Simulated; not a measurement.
# The cost of calculations on CH2OSbSi

CH2OSbSi (SMILES C=[Si]1[O][Sb]1) has 6 atoms, and is taken here as neutral and with spin multiplicity 2. A run at the r²SCAN-D4/def2-SVP level (82 basis functions) needed 8.7 s, on 1 thread of an Arm Neoverse V2.

Neighbour distances include: Si–Sb 2.62 Å, Sb–O 2.45 Å, Si–O 1.55 Å, Si–C 1.78 Å. Single points, run with an electronic-structure code. Settings: unrestricted. Each one ran with 1 thread of an Arm Neoverse V2.

| Method | Basis | Energy (hartree) | Wall time | Notes |
| --- | --- | --- | --- | --- |
| r²SCAN-D4 | def2-SVP (82 functions) | −644.02808 | 8.7 s | no search from other starts; core potential |
| HF | STO-3G (48 functions) | −6649.24168 | 12 s |  |

No cost ratio is given, since the runs differ in settings. ⟨S²⟩ of the unrestricted determinant reaches 2.17, against 0.75 for a pure spin state.

The r²SCAN-D4/def2-SVP run was launched with `dft run input.yaml --threads 1 --pin off --max-ram 2610MiB --events-out events.jsonl --progress --plain --runs-dir runs`.

Each time is the wall time of a single run on a shared host, where other jobs can slow it. The times of the program are those of a development build of December 2026. Unless noted, its times include a search for a lower state from other starts. The results hold for the settings shown, and need not be converged.
